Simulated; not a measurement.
NiO2: results and run times by method

NiO2 has 3 atoms, and is taken here as neutral and with spin multiplicity 5, which need not be its ground state. A run at the CCSD(T)/def2-TZVPP level (126 basis functions) took 11 s, on 4 threads of an Intel Xeon Platinum 8581C (Emerald Rapids), building on an earlier run. Every run below took under a minute.

Neighbour distances: Ni–O 1.67 Å. Single points, computed with an electronic-structure code. Settings: unrestricted; no search from other starts. Each run used 4 threads of an Intel Xeon Platinum 8581C (Emerald Rapids).

Method      Basis                       Energy (hartree)  Correlation energy (hartree)  Wall time  Notes
PBE-D4      def2-TZVP (107 functions)   −1658.36321       –                             0.60 s     started from an earlier run
r²SCAN-D4   def2-TZVP (107 functions)   −1658.65274       –                             1.2 s      started from an earlier run
HF          STO-3G (28 functions)       −1637.88859       –                             0.20 s
r²SCAN0-D4  def2-TZVP (107 functions)   −1658.54332       –                             3.4 s      started from an earlier run
ωB97M-V     def2-TZVP (107 functions)   −1658.56965       –                             6.5 s      started from an earlier run
ωB97X-V     def2-TZVP (107 functions)   −1658.48488       –                             5.5 s      started from an earlier run
PBE-QIDH    def2-TZVP (107 functions)   −1658.06752       –                             1.9 s      7 frozen orbitals; started from an earlier run
MP2         def2-TZVP (107 functions)   −1657.47874       −0.93359                      1.2 s      7 frozen orbitals; started from an earlier run
RPA@PBE     def2-TZVP (107 functions)   −1657.90507       −1.65278                      1.1 s      7 frozen orbitals; started from an earlier run
CCSD(T)     def2-TZVPP (126 functions)  −1657.66261       −1.11228                      11 s       7 frozen orbitals; started from an earlier run

No ratio to PBE-D4/def2-TZVP is drawn for the higher levels, because of different settings or a start from an earlier run. ⟨S²⟩ of the unrestricted determinant reaches 6.70, against 6.00 for a pure spin state. The T1 diagnostic reaches 0.079, so coupled cluster is less dependable here than usual.

The CCSD(T)/def2-TZVPP run was launched with:
    dft run in.yaml --threads 4 --pin off --events-out ev --progress --plain --max-ram 3916MiB

Each time is the wall time of a single run on a host shared with other jobs, which makes it rough. The program was a development build of December 2026, and later builds may differ in speed. The results hold for the settings shown, and need not be converged.
